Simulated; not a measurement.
# The cost of calculations on CoB23O35

The system is a supercell of composition CoB23O35. A run at the r²SCAN level (59 atoms, 1×1×1 shifted k mesh) needed 77 s, on 8 threads of an Intel Xeon at 2.5 GHz (Skylake/Cascade Lake). Every run below took under five minutes.

Cell: 59 atoms, edges of 11.257, 11.257 and 9.429 Å, angles of 131.3°, 131.3° and 84°, 9.29 Å³ per atom. Single points with forces, computed with an electronic-structure code. Settings: spin-polarised; total moment held. Hardware for each run: 8 threads of an Intel Xeon at 2.5 GHz (Skylake/Cascade Lake).

| Method | Basis | k mesh | Gap (eV) | Largest force (eV/Å) | Net moment (μB) | Wall time | Notes |
| --- | --- | --- | --- | --- | --- | --- | --- |
| PBEsol | PAW (an earlier set), 420 eV | 2×2×2 shifted | 0.93 | 0.056 | 2.00 | 70 s | started from an earlier run; also populations, field gradients and analysis of states |
| r²SCAN | PAW (an earlier set), 500 eV | 1×1×1 shifted | 1.99 | – | 2.00 | 77 s |  |

No ratio is drawn from the two times, since the runs differ in settings.

The r²SCAN run was launched with `dft run input.yaml --threads 8 --pin off --max-ram 19783MiB --backend cpu --events-out ev --progress --plain --runs-dir out`.

Times are wall-clock times, each measured once on a host shared with other jobs, which makes it rough. The program was a development build of December 2026, and later builds may differ in speed. With spin, its times can include a search for a lower state. Gaps lie between the cell's highest filled and lowest empty level on the k mesh. The 1×1×1 and 2×2×2 meshes are coarse, and a denser one would cost more. Some runs may not have reached the lowest state. The results hold for the settings shown, and need not be converged.
